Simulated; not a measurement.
The cost of calculations on CHGaS

CHGaS has 4 atoms, and is taken here with a charge of +1 and with spin multiplicity 4, which need not be its ground state. A run at the CCSDT(Q)/cc-pVDZ level (64 basis functions) needed 3.8 min, on 1 thread of an Arm Neoverse N1. Every run below took under five minutes.

Neighbour distances: Ga–C 1.99 Å, C–S 1.68 Å, S–H 1.35 Å. Single points, computed with an electronic-structure code. Settings: unrestricted. Each run used 1 thread of an Arm Neoverse N1.

Method     Basis                   Energy (hartree)  Correlation energy (hartree)  Wall time  Notes
LDA        cc-pVDZ (64 functions)  −2356.51959       –                             2.6 s
PBE        cc-pVDZ (64 functions)  −2360.78597       –                             4.9 s
r²SCAN     cc-pVDZ (64 functions)  −2361.23555       –                             14 s       also forces
HF         cc-pVDZ (64 functions)  −2358.83662       –                             4.1 s
B3LYP      cc-pVDZ (64 functions)  −2361.35919       –                             6.0 s
CAM-B3LYP  cc-pVDZ (64 functions)  −2361.38856       –                             7.0 s
PBE0       cc-pVDZ (64 functions)  −2360.85565       –                             7.0 s      also forces
B2PLYP     cc-pVDZ (64 functions)  −2360.69982       –                             11 s       20 frozen orbitals
MP2        6-31G (53 functions)    −2358.75552       −0.29166                      8.5 s      15 frozen orbitals; also forces
RPA@PBE    cc-pVDZ (64 functions)  −2359.25271       −0.46551                      9.5 s      20 frozen orbitals
CCSD(T)    cc-pVDZ (64 functions)  −2359.12899       −0.29237                      30 s       20 frozen orbitals; also forces
CCSDT(Q)   cc-pVDZ (64 functions)  −2359.13214       −0.29551                      3.8 min    20 frozen orbitals

No ratio to PBE/cc-pVDZ is drawn for the higher levels, because of different settings or searches for a lower state. CCSDT(Q)/cc-pVDZ lies 3.15 millihartree below CCSD(T)/cc-pVDZ. The T1 diagnostic reaches 0.048, so coupled cluster is less dependable here than usual.

The CCSDT(Q)/cc-pVDZ run was launched with:
    dft run in.yaml --threads 1 --pin off --events-out ev --progress --plain --max-ram 2393MiB

Each time is the wall time of a single run on a host shared with other jobs, which makes it rough. The program was a development build of December 2026, and later builds may differ in speed. Unless noted, its times include a search for a lower state from other starts. Results belong to these settings; their convergence is not shown here.
